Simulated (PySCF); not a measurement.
# What ωB97X-D and PBE0 cost for C7H7FS

C7H7FS (SMILES FCC1=CC=CC1=CS) has 16 atoms, and is taken here as neutral and with spin multiplicity 1. A run at the PBE0/def2-SVP level (165 basis functions) finished in 11 s in PySCF, on 1 thread of an Arm Neoverse V2. Every run below took under a minute.

Neighbour distances include: C–S 1.74 Å, C–F 1.38 Å, C–C 1.35 to 1.49 Å, S–H 1.33 Å. NMR calculation, computed with PySCF 2.14.0 (with in-house routines). Settings: pcSseg-1 (195 functions); density fitting; continuum solvent, acetone. ωB97X-D took 36 s on 1 thread of an Arm Neoverse V2. Result: mean C shielding 55.5 ppm, mean H shielding 25.43 ppm, HOMO–LUMO gap 7.84 eV.

The geometry is the same as above. Single point, run with PySCF 2.14.0 (with in-house routines). Settings: def2-SVP (165 functions); density fitting; continuum solvent, acetone. PBE0 took 11 s on 1 thread of an Arm Neoverse V2. Result: energy −767.99432 hartree, HOMO–LUMO gap 4.39 eV, dipole 2.17 D.

Times are wall-clock times, each measured once on a host shared with other jobs, which makes it rough. The results hold for the settings shown, and need not be converged.
